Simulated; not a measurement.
# Timings for C5H6F2Se: r²SCAN, CCSD(T) and more

C5H6F2Se (SMILES FC(F)C1C=C[Se]C1) has 14 atoms, and is taken here as neutral and with spin multiplicity 1. A run at the CCSD(T)/def2-SVP level (160 basis functions) took 47 s, on 4 threads of an Intel Xeon Platinum 8488C (Sapphire Rapids). Every run below took under a minute.

Neighbour distances: C–Se 1.90 to 1.98 Å, C–F 1.36 Å, C–C 1.34 to 1.53 Å, C–H 1.09 to 1.11 Å. Single points, run with an electronic-structure code. Each run used 4 threads of an Intel Xeon Platinum 8488C (Sapphire Rapids).

| Method | Basis | Energy (hartree) | Correlation energy (hartree) | Wall time | Notes |
| --- | --- | --- | --- | --- | --- |
| MP2 | def2-TZVPP (349 functions) | −2793.27486 | −1.58457 | 11 s | 16 frozen orbitals |
| CCSD(T) | def2-SVP (160 functions) | −2792.28815 | −1.35974 | 47 s | 16 frozen orbitals |

No cost ratio is given, since the runs differ in settings.

Another geometry was used too. Neighbour distances: C–Se 1.88 to 1.98 Å, C–F 1.35 to 1.36 Å, C–C 1.33 to 1.53 Å, C–H 1.08 to 1.10 Å. Single point, run with an electronic-structure code. Settings: def2-SVP (160 functions); no search from other starts. r²SCAN-D4 took 1.7 s on 4 threads of an Intel Xeon Platinum 8488C (Sapphire Rapids). Result: energy −2794.56913 hartree.

The CCSD(T)/def2-SVP run was launched with `dft run input.yaml --threads 4 --pin off --max-ram 7830MiB --events-out events.jsonl --progress --plain --runs-dir runs`.

Times are wall-clock times, each measured once on a shared host, where other jobs can slow it. The program was a development build of December 2026, and later builds may differ in speed. Unless noted, its times include a search for a lower state from other starts. The results hold for the settings shown, and need not be converged.
